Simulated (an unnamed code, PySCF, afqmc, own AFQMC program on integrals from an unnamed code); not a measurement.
The cost of calculations on NH3

NH3 has 4 atoms, and is taken here with a charge of +1 and with spin multiplicity 2. A run at the CCSD(T)/def2-QZVPP level (147 basis functions) needed 15 s in the unnamed code, on 1 thread of an Arm Neoverse V1.

Neighbour distances: N–H 1.02 Å. The geometry need not be a minimum. Single points, computed with the unnamed code.

Method         Basis                       Energy (hartree)  Correlation energy (hartree)  Wall time  Hardware                                               Notes
PBE            6-31G (15 functions)        −56.10136         –                             0.30 s     1 thread, Arm Neoverse V1                              unrestricted
B97M-V         6-31G (15 functions)        −56.15938         –                             1.1 s      1 thread, Arm Neoverse V1                              unrestricted
r²SCAN         6-31G (15 functions)        −56.14256         –                             0.78 s     1 thread, Arm Neoverse V1                              unrestricted
HF             6-31G (15 functions)        −55.85889         –                             0.09 s     1 thread, Arm Neoverse V1                              unrestricted
B3LYP          6-31G (15 functions)        −56.17653         –                             0.33 s     1 thread, Arm Neoverse V1                              unrestricted
PBE0           6-31G (15 functions)        −56.10926         –                             0.30 s     1 thread, Arm Neoverse V1                              unrestricted
ωB97M-V        6-31G (15 functions)        −56.14095         –                             1.2 s      1 thread, Arm Neoverse V1                              unrestricted
B2PLYP         6-31G (15 functions)        −56.09729         –                             0.36 s     1 thread, Arm Neoverse V1                              1 frozen orbital; unrestricted
MP2            6-31G (15 functions)        −55.94563         −0.08674                      0.06 s     1 thread, AMD EPYC 9R45 (Zen 5)                        1 frozen orbital; unrestricted; no search from other starts
RPA@PBE        6-31G (15 functions)        −56.01340         −0.15716                      0.36 s     1 thread, Arm Neoverse V1                              1 frozen orbital; unrestricted
MRCISD+Q(3,3)  6-31G (15 functions)        −55.96313         –                             0.33 s     1 thread, Arm Neoverse V1                              frozen core; restricted open-shell
CCSD(T)        6-31G (15 functions)        −55.96289         −0.10401                      0.27 s     1 thread, Arm Neoverse V1                              1 frozen orbital; unrestricted
CCSD(T)        def2-TZVPP (73 functions)   −56.10642         −0.20119                      1.9 s      1 × NVIDIA H100 + 1 thread, AMD EPYC 7R13 (Zen 3)      1 frozen orbital; unrestricted
CCSD(T)        def2-QZVPP (147 functions)  −56.12065         −0.21292                      15 s       1 thread, Arm Neoverse V1                              1 frozen orbital; unrestricted
CCSDT          6-31G (15 functions)        −55.96303         −0.10736                      1.2 s      1 thread, Intel Xeon Platinum 8488C (Sapphire Rapids)  1 frozen orbital; restricted open-shell; also forces
CCSDT(Q)       6-31G (15 functions)        −55.96320         −0.10432                      2.0 s      1 thread, Arm Neoverse V1                              1 frozen orbital; unrestricted
CCSDTQ         6-31G (15 functions)        −55.96321         −0.10433                      9.0 s      1 thread, Arm Neoverse V1                              1 frozen orbital; unrestricted
full CI        6-31G (15 functions)        −55.96320         –                             0.84 s     1 thread, Arm Neoverse V1                              1 frozen orbital; restricted open-shell

No ratio to PBE/6-31G is drawn for the higher levels, because of different hardware or settings or searches for a lower state. CCSDTQ/6-31G lies 0.32 millihartree below CCSD(T)/6-31G.

Neighbour distances at the start: N–H 1.02 Å. Geometry optimisations, run with the unnamed code. Settings: unrestricted.

Method     Basis                      Energy (hartree)  Correlation energy (hartree)  Wall time  Hardware                                                Notes
PBE-D4     def2-TZVPP (73 functions)  −56.13819         –                             4.0 s      2 threads, virtual AMD Turin (Zen 5)
r²SCAN-D4  def2-TZVPP (73 functions)  −56.18302         –                             3.7 s      2 threads, virtual AMD Turin (Zen 5)
B3LYP-D4   def2-TZVPP (73 functions)  −56.21494         –                             3.6 s      2 threads, virtual AMD Turin (Zen 5)
B2PLYP     def2-TZVPP (73 functions)  −56.16613         –                             9.6 s      2 threads, virtual AMD Turin (Zen 5)                    1 frozen orbital
MP2        def2-TZVPP (73 functions)  −56.08281         −0.17727                      10 s       1 thread, Intel Xeon at 2.5 GHz (Skylake/Cascade Lake)  1 frozen orbital
CCSD(T)    cc-pV(T+d)Z                −56.10544         −0.20213                      24 s       2 threads, Arm Neoverse V2                              1 frozen orbital

No ratio to PBE-D4/def2-TZVPP is drawn for the higher levels, because of different hardware or settings or possibly different numbers of steps.

Neighbour distances: N–H 1.02 Å. The geometry need not be a minimum. Single points, run with afqmc (an in-house AFQMC program). Settings: unrestricted; 7 correlated electrons; integrals made beforehand.

Method    Basis                   Energy (hartree)  Hardware                                            Notes
AFQMC/HF  6-31G (15 functions)    −55.96312         1 × NVIDIA H100 + 2 threads, AMD EPYC 7R13 (Zen 3)  phaseless, with the HF trial state; statistical error 0.64 millihartree
AFQMC/HF  cc-pVDZ (29 functions)  −56.05422         1 thread, AMD EPYC 9R45 (Zen 5)                     phaseless, with the HF trial state; statistical error 1.30 millihartree

Another geometry was used too. Neighbour distances: N–H 1.03 Å. Single points, computed with PySCF 2.14.0 (with in-house routines). Settings: unrestricted.

Method         Basis                        Energy (hartree)  Correlation energy (hartree)  Hardware                         Notes
PBE-D3(BJ)     ma-def2-TZVP (53 functions)  −56.13669         –                             1 thread, AMD EPYC 7B13 (Zen 3)  density fitting
r²SCAN-D3(BJ)  ma-def2-TZVP (53 functions)  −56.18075         –                             1 thread, AMD EPYC 7B13 (Zen 3)  density fitting
HF             aug-cc-pVTZ (115 functions)  −55.90274         –                             1 thread, Intel Xeon at 2.6 GHz  density fitting
HSE06          ma-def2-TZVP (53 functions)  −56.15031         –                             1 thread, AMD EPYC 7B13 (Zen 3)  density fitting
MP2            aug-cc-pVTZ (115 functions)  −56.08369         −0.18096                      1 thread, Intel Xeon at 2.6 GHz  1 frozen orbital
CCSD(T)        aug-cc-pVTZ (115 functions)  −56.10746         −0.20473                      1 thread, Intel Xeon at 2.6 GHz  1 frozen orbital

No ratio to PBE-D3(BJ)/ma-def2-TZVP is drawn for the higher levels, because of different hardware or settings or a very short run. MP2/aug-cc-pVTZ gives 88 % of the correlation energy of CCSD(T)/aug-cc-pVTZ.

The CCSD(T)/def2-QZVPP run was launched with:
    dft run in.yaml --threads 1 --pin off --events-out ev --progress --plain --max-ram 1843MiB

Times are wall-clock times, each measured once on a host shared with other jobs, which makes it rough. Other jobs may have used the GPU too. The times of the unnamed code are those of a development build of December 2026. Unless noted, its times include a search for a lower state from other starts. Results belong to these settings; their convergence is not shown here.
